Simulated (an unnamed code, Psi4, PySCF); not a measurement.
# Timings for C2Cl4: PBE, CCSD(T) and more

C2Cl4 (SMILES ClC(Cl)=C(Cl)Cl) has 6 atoms, and is taken here as neutral and with spin multiplicity 3, which need not be its ground state. A run at the CCSD(T)/def2-SVP level (100 basis functions) finished in 2.2 min in the unnamed code, on 1 thread of an Arm Neoverse V1.

Neighbour distances: C–Cl 1.70 Å, C–C 1.34 Å. Single points, computed with the unnamed code. Settings: def2-SVP (100 functions); unrestricted. Hardware for each run: 1 thread of an Arm Neoverse V1.

| Method | Energy (hartree) | Correlation energy (hartree) | Wall time | Notes |
| --- | --- | --- | --- | --- |
| BLYP | −1916.15055 | – | 26 s |  |
| PBE | −1915.36073 | – | 27 s |  |
| r²SCAN | −1916.04935 | – | 38 s |  |
| HF | −1912.91568 | – | 7.8 s |  |
| B3LYP | −1916.24527 | – | 22 s |  |
| PBE0 | −1915.51043 | – | 22 s |  |
| ωB97M-V | −1916.09257 | – | 2.6 min |  |
| B2PLYP | −1915.52113 | – | 27 s | 22 frozen orbitals |
| MP2 | −1913.67400 | −0.75831 | 8.4 s | 22 frozen orbitals |
| RPA@PBE | −1914.08087 | −1.22488 | 43 s | 22 frozen orbitals |
| CCSD(T) | −1913.75623 | −0.84054 | 2.2 min | 22 frozen orbitals |

No ratio to PBE is drawn for the higher levels, because of different settings or searches for a lower state. MP2 gives 90 % of the correlation energy of CCSD(T).

The geometry is the same as above. Single points, computed with Psi4 1.11. Settings: def2-SVP (100 functions); unrestricted.

| Method | Energy (hartree) | Correlation energy (hartree) | Notes |
| --- | --- | --- | --- |
| PBE | −1915.36073 | – |  |
| r²SCAN | −1916.04909 | – | also forces |
| HF | −1912.91568 | – | also forces |
| ωB97M-V | −1916.09259 | – |  |
| DSD-PBEP86 | −1914.65731 | – | 22 frozen orbitals; density fitting for correlation |
| MP2 | −1913.67400 | −0.75831 | 22 frozen orbitals |
| MP3 | −1913.72243 | −0.80675 | 22 frozen orbitals |
| CCSD | −1913.73247 | −0.81679 | 22 frozen orbitals |

No ratio to PBE is drawn for the higher levels, since the runs differ in hardware or settings. MP2 gives 93 % of the correlation energy of CCSD.

Another geometry was used too. Neighbour distances: C–Cl 1.71 Å, C–C 1.34 Å. Single points, run with PySCF 2.14.0. Settings: def2-SVP (100 functions); unrestricted. Each one ran with 1 thread of an Intel Xeon Platinum 8259CL (Cascade Lake).

| Method | Energy (hartree) | Notes |
| --- | --- | --- |
| revPBE | −1915.84347 |  |
| r²SCAN | −1916.04939 |  |
| PBE0 | −1915.51008 |  |
| B2PLYP | −1915.52115 | 22 frozen orbitals |

The CCSD(T) run was launched with `dft run in.yaml --threads 1 --pin off --max-ram 3480MiB --events-out events.jsonl --progress --plain --runs-dir runs`.

Times are wall-clock times, each measured once on a host shared with other jobs, which makes it rough. The unnamed code was a development build of December 2026, and later builds may differ in speed. Unless noted, its times include a search for a lower state from other starts. Results belong to these settings; their convergence is not shown here.
